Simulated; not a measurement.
C4H6F2Si at 2 levels of theory: results, times and hardware

C4H6F2Si (SMILES FCC#CC[SiH2]F) has 13 atoms, and is taken here as neutral and with spin multiplicity 1. A run at the r²SCAN-D4/def2-SVP level (132 basis functions) needed 1.6 s, on 4 threads of an Arm Neoverse V1.

Neighbour distances include: Si–F 1.61 Å, Si–C 1.91 Å, C–F 1.38 Å, C–C 1.20 to 1.45 Å. Single points, run with an electronic-structure code. Each run used 4 threads of an Arm Neoverse V1.

Method     Basis                     Energy (hartree)  Wall time  Notes
r²SCAN-D4  def2-SVP (132 functions)  −644.62303        1.6 s      no search from other starts
HF         STO-3G (45 functions)     −634.73635        0.18 s

No ratio is drawn from the two times, since the runs differ in settings.

The r²SCAN-D4/def2-SVP run was launched with:
    dft run input.yaml --threads 4 --pin off --max-ram 7830MiB --events-out events.jsonl --progress --plain --runs-dir runs

Times are wall-clock times, each measured once on a shared host, where other jobs can slow it. The times of the program are those of a development build of December 2026. Unless noted, its times include a search for a lower state from other starts. Results belong to these settings; their convergence is not shown here.
